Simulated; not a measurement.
# The cost of calculations on LaBr3

LaBr3 has 4 atoms, and is taken here with a charge of +1 and with spin multiplicity 2. A run at the CCSD(T)/def2-SVP level (128 basis functions) took 2.3 min, on 4 threads of an Arm Neoverse V1, building on an earlier run.

Neighbour distances: La–Br 2.75 Å. Single points, run with an electronic-structure code. Settings: unrestricted; no search from other starts; core potential. Each one ran with 4 threads of an Arm Neoverse V1.

| Method | Basis | Energy (hartree) | Correlation energy (hartree) | Wall time | Notes |
| --- | --- | --- | --- | --- | --- |
| PBE-D4 | def2-TZVP (184 functions) | −7752.82575 | – | 10 s | started from an earlier run |
| r²SCAN-D4 | def2-TZVP (184 functions) | −7753.93162 | – | 23 s | started from an earlier run |
| PBE0-D4 | def2-TZVP (184 functions) | −7753.05674 | – | 15 s | started from an earlier run |
| RPA@HF | def2-mTZVPP (141 functions) | −7823.59613 | −1.04481 | 8.5 s | no frozen orbitals; scalar-relativistic |
| CCSD(T) | def2-SVP (128 functions) | −7748.23785 | −0.85045 | 2.3 min | 27 frozen orbitals; started from an earlier run |

No ratio to PBE-D4/def2-TZVP is drawn for the higher levels, because of different settings or a start from an earlier run.

The CCSD(T)/def2-SVP run was launched with `dft run in.yaml --threads 4 --pin off --events-out ev --progress --plain --max-ram 3916MiB`.

Times are wall-clock times, each measured once on a shared host, where other jobs can slow it. The program was a development build of December 2026, and later builds may differ in speed. Results belong to these settings; their convergence is not shown here.
